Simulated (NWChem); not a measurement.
# Timings for C3H4Cl: HF and B3LYP

C3H4Cl (SMILES CC=[C]Cl) has 8 atoms, and is taken here as neutral and with spin multiplicity 2. A run at the B3LYP/6-31G* level (72 basis functions) took 61 s in NWChem, on 1 thread of an Intel Xeon Platinum 8375C (Ice Lake). Every run below took under five minutes.

Neighbour distances: C–Cl 1.66 Å, C–C 1.30 to 1.50 Å, C–H 1.09 Å. Single points with forces, run with NWChem 7.3.0. Settings: unrestricted. Each one ran with 1 thread of an Intel Xeon Platinum 8375C (Ice Lake).

| Method | Basis | Energy (hartree) | Dipole (D) | Wall time | Notes |
| --- | --- | --- | --- | --- | --- |
| HF | 3-21G (48 functions) | −572.48425 | 1.93 | 7.2 s |  |
| B3LYP | 6-31G* (72 functions) | −576.81833 | 1.23 | 61 s | Cartesian functions |

No ratio is drawn from the two times, since the runs differ in settings. ⟨S²⟩ of the unrestricted determinant reaches 1.00, against 0.75 for a pure spin state.

The B3LYP/6-31G* run was launched with `nwchem c3h4cl.nw > c3h4cl.out`.

Times are wall-clock times, each measured once on a host shared with other jobs, which makes it rough. Results belong to these settings; their convergence is not shown here.
